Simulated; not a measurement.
# What PBE and PBE0 cost for Li3Si3

Li3Si3 has 6 atoms, and is taken here with a charge of +1 and with spin multiplicity 3, which need not be its ground state. A run at the PBE0-D4/def2-TZVP level (153 basis functions) took 8.5 s, on 4 threads of an Arm Neoverse V2.

Neighbour distances: Si–Si 2.31 Å, Li–Si 2.60 Å. Single points, run with an electronic-structure code. Settings: def2-TZVP (153 functions); unrestricted; no search from other starts. Each one ran with 4 threads of an Arm Neoverse V2.
- PBE-D4 (started from an earlier run): 5.5 s; energy −890.33793 hartree
- r²SCAN-D4 (started from an earlier run): 13 s; energy −890.74559 hartree
- PBE0-D4: 8.5 s; energy −890.41935 hartree

No ratio to PBE-D4 is drawn for r²SCAN-D4 or PBE0-D4, because of different settings or a start from an earlier run.

The PBE0-D4 run was launched with `dft run in.yaml --threads 4 --pin off --events-out ev --progress --plain --max-ram 3916MiB`.

Each time is the wall time of a single run on a host shared with other jobs, which makes it rough. The times of the program are those of a development build of December 2026. The results hold for the settings shown, and need not be converged.
